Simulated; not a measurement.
# What PBE and CCSD(T) cost for C5FeO5

C5FeO5 has 11 atoms, and is taken here as neutral and with spin multiplicity 1. A run at the CCSD(T)/def2-TZVP level needed 33 s, on one NVIDIA H100 GPU and 2 threads of an AMD EPYC 7R13 (Zen 3).

Neighbour distances: Fe–C 1.79 to 1.80 Å, C–O 1.14 Å. Single points, computed with an electronic-structure code. Each one ran with one NVIDIA H100 GPU and 2 threads of an AMD EPYC 7R13 (Zen 3).

| Method | Basis | Energy (hartree) | Wall time | Notes |
| --- | --- | --- | --- | --- |
| LDA | def2-TZVPP | −1823.98368 | 3.2 s | also forces |
| PBE-D4 | def2-TZVPP | −1829.95106 | 3.7 s | also forces |
| B97M-V | def2-TZVPP | −1830.32686 | 3.6 s | also forces |
| r²SCAN-D4 | def2-TZVPP | −1830.45149 | 2.9 s | also forces |
| B3LYP-D4 | def2-TZVPP | −1830.74945 | 3.4 s | also forces |
| PBE0-D4 | def2-TZVPP | −1829.84701 | 2.7 s | also forces |
| ωB97M-V | def2-TZVPP | −1830.48413 | 5.3 s | also forces |
| B2PLYP | def2-TZVPP | −1830.25457 | 4.7 s |  |
| MP2 | def2-TZVPP | −1829.08807 | 4.2 s |  |
| CCSD(T) | def2-TZVP | −1828.85018 | 33 s |  |

No ratio to PBE-D4/def2-TZVPP is drawn for the higher levels, because of different settings or a GPU on a shared host.

Another geometry was used too. Neighbour distances: Fe–C 1.79 to 1.80 Å, C–O 1.15 Å. Single points, computed with an electronic-structure code. Settings: def2-TZVP; no search from other starts; started from an earlier run. Each run used 4 threads of an Intel Xeon 6975P-C (Granite Rapids).

| Method | Energy (hartree) | Correlation energy (hartree) | HOMO–LUMO gap (eV) | Wall time | Notes |
| --- | --- | --- | --- | --- | --- |
| PBE-D4 | −1829.95136 | – | 4.00 | 2.9 s |  |
| RPA@PBE | −1829.74115 | −3.82787 | – | 11 s | 15 frozen orbitals |

No ratio is drawn from the two times, because of a start from an earlier run.

The RPA@PBE/def2-TZVP run was launched with `dft run in.yaml --threads 4 --pin off --events-out ev --progress --plain --max-ram 8704MiB`.

Each time is the wall time of a single run on a shared host, where other jobs can slow it. Other jobs may have used the GPU too. The program was a development build of December 2026, and later builds may differ in speed. Unless noted, its times include a search for a lower state from other starts. The results hold for the settings shown, and need not be converged.
